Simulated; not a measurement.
How long does r²SCAN take for EuF2?

The system is a crystal of composition EuF2. A run at the r²SCAN level (3 atoms, 14×14×14 k mesh) finished in 60 s, on 2 threads of an Arm Neoverse V2. Every run below took under five minutes.

Cell: 3 atoms, space group I4/mmm, edges of 4.435 Å, angles of 135°, 135° and 65.6°, 14.33 Å³ per atom. Single points with forces and stress, computed with an electronic-structure code. Settings: a 14×14×14 k mesh. Each run used 2 threads of an Arm Neoverse V2.

Method  Basis        Gap (eV)  Pressure (GPa)  Largest force (eV/Å)  Net moment (μB)  Wall time  Notes
PBE     PAW, 420 eV  none      −6.0            0.009                 –                9.3 s      no spin polarisation
r²SCAN  PAW, 500 eV  none      −3.2            0.021                 7.00             60 s       spin-polarised; also populations and fields on a grid

No ratio is drawn from the two times, since the runs differ in settings.

The r²SCAN run was launched with:
    dft run input.yaml --threads 2 --pin off --max-ram 2662MiB --backend cpu --events-out ev --progress --plain --runs-dir out

Each time is the wall time of a single run on a shared host, where other jobs can slow it. The times of the program are those of a development build of December 2026. With spin, its times can include a search for a lower state. Results belong to these settings; their convergence is not shown here.
